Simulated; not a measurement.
# Timings for YF6: HF, MP2 and more

YF6 (SMILES [F][Y-3]([F])([F])([F])([F])[F]) has 7 atoms, and is taken here with a charge of −3 and with spin multiplicity 1. A run at the MP2/def2-TZVP level (226 basis functions) took 11 s, on 1 thread of an Intel Xeon at 2.7 GHz. Every run below took under ten minutes.

Neighbour distances: Y–F 2.33 Å. Single points, run with an electronic-structure code. Hardware for each run: 1 thread of an Intel Xeon at 2.7 GHz.

| Method | Basis | Energy (hartree) | Correlation energy (hartree) | HOMO–LUMO gap (eV) | Wall time | Notes |
| --- | --- | --- | --- | --- | --- | --- |
| HF | def2-SVP (115 functions) | −634.10818 | – | 13.98 | 13 s | core potential; also forces |
| PBE0 | def2-SVP (115 functions) | −636.43857 | – | 6.66 | 18 s | core potential; also forces |
| MP2 | def2-TZVP (226 functions) | −636.72160 | −1.82940 | – | 11 s | 6 frozen orbitals; core potential |
| BCCD(T) | ANO-RCC-VDZ (90 functions) | −3981.41214 | −0.94692 | – | 6.9 min | 20 frozen orbitals; also forces |

On like hardware and at like settings, PBE0/def2-SVP took about 1.3 times as long as HF/def2-SVP. No ratio to HF/def2-SVP is drawn for MP2/def2-TZVP or BCCD(T)/ANO-RCC-VDZ, since the runs differ in settings. The highest filled level lies above zero in at least one run, where the extra charge is then held only by the finite basis.

The MP2/def2-TZVP run was launched with `dft run run.yaml --threads 1 --pin off --max-ram 3480MiB --events-out events.jsonl --progress --plain --runs-dir runs`.

Each time is the wall time of a single run on a shared host, where other jobs can slow it. The program was a development build of December 2026, and later builds may differ in speed. Unless noted, its times include a search for a lower state from other starts. Results belong to these settings; their convergence is not shown here.
